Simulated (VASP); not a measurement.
**SiC (Moissanite): elastic constants with LDA**

The system is SiC (Moissanite).

```xyz
4
Lattice="3.0760 0.0000 0.0000 -1.5380 2.6639 0.0000 0.0000 0.0000 5.0480" Properties=species:S:1:pos:R:3 pbc="T T T"
Si    1.5380    0.8880    2.5240
Si    0.0000    1.7759    0.0000
C     1.5380    0.8880    4.4675
C     0.0000    1.7759    1.9435
```

```yaml
Program: VASP 6.6.1
Task: elastic constants
Functional: LDA
Potentials_or_basis: VASP PAW LDA potentials, release 64 (Si, C)
Cutoff: 600 eV
k_mesh: 8 × 8 × 5
Occupations: gaussian, width 0.01 eV
Spin: no spin polarisation
Dipole_correction: no
Ions_in_elastic_constants: relaxed
Further_INCAR_settings: ALGO = Normal; EDIFF = 1e-08; IBRION = 6; POTIM = 0.015; NSW = 1; ISIF = 3
```

| Item | Value |
| --- | --- |
| Voigt bulk modulus | 213 GPa |
| Highest phonon frequency at Γ, LO-TO splitting left out | 819 cm⁻¹ |

Phonon frequencies in cm⁻¹ (negative: imaginary):
```tsv
q point	frequencies
(0.000, 0.000, 0.000)	0 0 0 262 262 551 678 783 786 786 819 819
```

Elastic tensor in Voigt notation (GPa, in the Cartesian axes of the cell as first typed):
```
512 110  49   0   0   0
110 512  49   0   0   0
 49  49 483   0   0   0
  0   0   0 157   0   0
  0   0   0   0 157   0
  0   0   0   0   0 201
```

Clamped-ion elastic tensor (GPa):
```
566  82  33   0   0   0
 82 566  33   0   0   0
 33  33 503   0   0   0
  0   0   0 167   0   0
  0   0   0   0 167   0
  0   0   0   0   0 242
```

Run time: 7.9 min on 1 thread of AMD EPYC 9R45 96-Core Processor (Zen 5), with other jobs on the host, peak memory 0.26 GiB.

On the elastic constants: the pressures along x, y and z are −2.3, −2.3 and −6.6 GPa, from the first "in kB" line of OUTCAR. VASP's IBRION = 6 tables leave the pressure out of the nine constants of the upper-left block (C11, C12, …, C33). This is a convention, and it matters only for a stressed cell: the moduli and the test of stability need the slopes of stress against strain, which include it. So each of those nine had the mean of the pressures along its two axes added, and the others, such as C44, are unchanged. For a stress that isn't hydrostatic this is approximate, and the constants may still be off by about 4.3 GPa. That makes C11 512 GPa in place of 514, and the Voigt bulk modulus 213 GPa in place of 217.

Caveat: the cell is under stress, which shifts elastic constants.
